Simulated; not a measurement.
NaSnCPO7 at 2 levels of theory: results, times and hardware

The system is a periodic cell of composition NaSnCPO7. A run at the r²SCAN level (22 atoms, 5×4×3 k mesh) needed 4.1 min, on 1 thread of an Arm Neoverse V2.

Cell: 22 atoms, space group P2_1, edges of 5.320, 6.614 and 9.337 Å, angles of 90°, 92.4° and 90°, 14.92 Å³ per atom. Single points with forces, stress, populations and field gradients, run with an electronic-structure code. Settings: a 5×4×3 k mesh; no spin polarisation. Each run used 1 thread of an Arm Neoverse V2.

Method  Basis        Gap (eV)  Pressure (GPa)  Largest force (eV/Å)  Wall time
PBE     PAW, 420 eV  2.59      −0.1            0.650                 2.1 min
r²SCAN  PAW, 500 eV  3.14      −4.6            1.318                 4.1 min

No ratio is drawn from the two times, since the runs differ in settings. The forces show that the atoms are well away from equilibrium.

The r²SCAN run was launched with:
    dft run input.yaml --threads 1 --pin off --max-ram 2560MiB --backend cpu --events-out ev --progress --plain --runs-dir out

Each time is the wall time of a single run on a shared host, where other jobs can slow it. The times of the program are those of a development build of December 2026. Gaps are read on the k mesh, which can miss the band edges. Results belong to these settings; their convergence is not shown here.
